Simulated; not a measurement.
# How long does r²SCAN take for In2HI3?

The system is a crystal of composition In2HI3. A run at the r²SCAN level (6 atoms, 4×4×6 k mesh) finished in 19 s, on 1 thread of an Intel Xeon 6975P-C (Granite Rapids). Every run below took under five minutes.

Cell: 6 atoms, space group Cmmm, edges of 6.980, 6.980 and 5.460 Å, angles of 90°, 90° and 102.9°, 43.22 Å³ per atom. Single points with forces and stress, computed with an electronic-structure code. Settings: a 4×4×6 k mesh; no spin polarisation. Each run used 1 thread of an Intel Xeon 6975P-C (Granite Rapids).
- PBE (plane waves to 420 eV with PAW; also bands on a path, DOS, Bader charges and populations): 86 s; gap 0.78 eV, pressure 0.0 GPa, largest force 0.006 eV/Å
- r²SCAN (plane waves to 500 eV with PAW): 19 s; gap 0.93 eV, pressure −0.4 GPa, largest force 0.070 eV/Å

No ratio is drawn from the two times, since the runs differ in settings.

The r²SCAN run was launched with `dft run input.yaml --threads 1 --pin off --max-ram 2560MiB --backend cpu --events-out ev --progress --plain --runs-dir out`.

Each time is the wall time of a single run on a shared host, where other jobs can slow it. The program was a development build of December 2026, and later builds may differ in speed. Gaps are read on the k mesh, which can miss the band edges. Results belong to these settings; their convergence is not shown here.
